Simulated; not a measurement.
# Timings for GaSiH3: PBE, CCSDT(Q) and more

GaSiH3 has 5 atoms, and is taken here as neutral and with spin multiplicity 3, which need not be its ground state. A run at the CCSDT(Q)/cc-pVDZ level (60 basis functions) took 57 s, on 1 thread of an AMD EPYC. Every run below took under a minute.

Neighbour distances: Ga–Si 2.53 Å, Ga–H 1.58 Å, Si–H 1.53 Å. Single points, run with an electronic-structure code. Each one ran with 1 thread of an AMD EPYC.

| Method | Basis | Energy (hartree) | Correlation energy (hartree) | Dipole (D) | Wall time | Notes |
| --- | --- | --- | --- | --- | --- | --- |
| PBE | cc-pVDZ (60 functions) | −2215.55522 | – | – | 2.7 s | unrestricted |
| r²SCAN | cc-pVDZ (60 functions) | −2215.96207 | – | 0.13 | 7.5 s | unrestricted; also forces |
| HF | cc-pVDZ (60 functions) | −2213.80589 | – | – | 1.9 s | unrestricted |
| B3LYP | cc-pVDZ (60 functions) | −2216.07481 | – | – | 4.9 s | unrestricted |
| ωB97M-V | cc-pVDZ (60 functions) | −2215.85921 | – | 0.07 | 18 s | unrestricted; also forces |
| ωB97X-V | cc-pVDZ (60 functions) | −2215.76725 | – | – | 12 s | unrestricted |
| PBE-QIDH | cc-pVDZ (60 functions) | −2215.12855 | – | – | 3.5 s | 19 frozen orbitals; unrestricted |
| MP2 | STO-3G (30 functions) | −2188.33425 | −0.05638 | – | 16 s | 14 frozen orbitals; unrestricted |
| RPA@PBE | cc-pVDZ (60 functions) | −2214.07627 | −0.30772 | – | 4.9 s | 19 frozen orbitals; unrestricted |
| SC-NEVPT2(4,4) | STO-3G (30 functions) | −2188.33852 | – | – | 21 s | frozen core; restricted open-shell; also forces |
| CCSD | cc-pVDZ (60 functions) | −2213.97737 | −0.17148 | – | 9.0 s | 19 frozen orbitals; unrestricted |
| CCSD(T) | cc-pVDZ (60 functions) | −2213.98208 | −0.17619 | – | 16 s | 19 frozen orbitals; unrestricted; also forces |
| CCSDT(Q) | cc-pVDZ (60 functions) | −2213.98377 | −0.17787 | – | 57 s | 19 frozen orbitals; unrestricted |

No ratio to PBE/cc-pVDZ is drawn for the higher levels, because of different settings or searches for a lower state. CCSDT(Q)/cc-pVDZ lies 1.69 millihartree below CCSD(T)/cc-pVDZ.

The CCSDT(Q)/cc-pVDZ run was launched with `dft run in.yaml --threads 1 --pin off --events-out ev --progress --plain --max-ram 2393MiB`.

Each time is the wall time of a single run on a shared host, where other jobs can slow it. The program was a development build of December 2026, and later builds may differ in speed. Unless noted, its times include a search for a lower state from other starts. Results belong to these settings; their convergence is not shown here.
